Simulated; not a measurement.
# What PBE and r²SCAN cost for YRh2

The system is a crystal of composition YRh2. A relaxation of cell and atoms at the r²SCAN level (6 atoms, 8×8×8 k mesh) took 48 s, on 2 threads of an Intel Xeon Platinum 8259CL (Cascade Lake). Every run below took under a minute.

Starting cell: 6 atoms, space group Fd-3m, edges of 5.336 Å, angles of 60°, 17.91 Å³ per atom. Relaxations of cell and atoms, run with an electronic-structure code. Settings: an 8×8×8 k mesh; no spin polarisation. Hardware for each run: 2 threads of an Intel Xeon Platinum 8259CL (Cascade Lake).

| Method | Basis | Relaxed volume (Å³/atom) | Gap (eV) | Wall time |
| --- | --- | --- | --- | --- |
| LDA | PAW, 420 eV | 16.76 | none | 32 s |
| PBE-D3(BJ) | PAW, 420 eV | 17.33 | none | 24 s |
| r²SCAN | PAW, 500 eV | 17.57 | none | 48 s |

No ratio to PBE-D3(BJ) is drawn for r²SCAN, since the runs differ in settings.

The r²SCAN run was launched with `dft run input.yaml --threads 2 --pin off --max-ram 5120MiB --backend cpu --events-out ev --progress --plain --runs-dir out`.

Each time is the wall time of a single run on a host shared with other jobs, which makes it rough. The program was a development build of December 2026, and later builds may differ in speed. The results hold for the settings shown, and need not be converged.
